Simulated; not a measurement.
# Timings for Ge2O4: PBE, PBE0 and more

Ge2O4 has 6 atoms, and is taken here as neutral and with spin multiplicity 3, which need not be its ground state. A run at the PBE0-D4/def2-TZVP level (220 basis functions) finished in 11 s, on 4 threads of an Arm Neoverse V2.

Neighbour distances: Ge–O 1.80 to 2.01 Å, O–O 1.36 Å. Single points, run with an electronic-structure code. Settings: def2-TZVP (220 functions); unrestricted; no search from other starts. Each one ran with 4 threads of an Arm Neoverse V2.
- PBE-D4 (started from an earlier run): 4.4 s; energy −4453.98623 hartree
- r²SCAN-D4 (started from an earlier run): 10 s; energy −4454.72361 hartree
- PBE0-D4: 11 s; energy −4454.03204 hartree

No ratio to PBE-D4 is drawn for r²SCAN-D4 or PBE0-D4, because of different settings or a start from an earlier run.

The PBE0-D4 run was launched with `dft run in.yaml --threads 4 --pin off --events-out ev --progress --plain --max-ram 4787MiB`.

Times are wall-clock times, each measured once on a shared host, where other jobs can slow it. The program was a development build of December 2026, and later builds may differ in speed. Results belong to these settings; their convergence is not shown here.
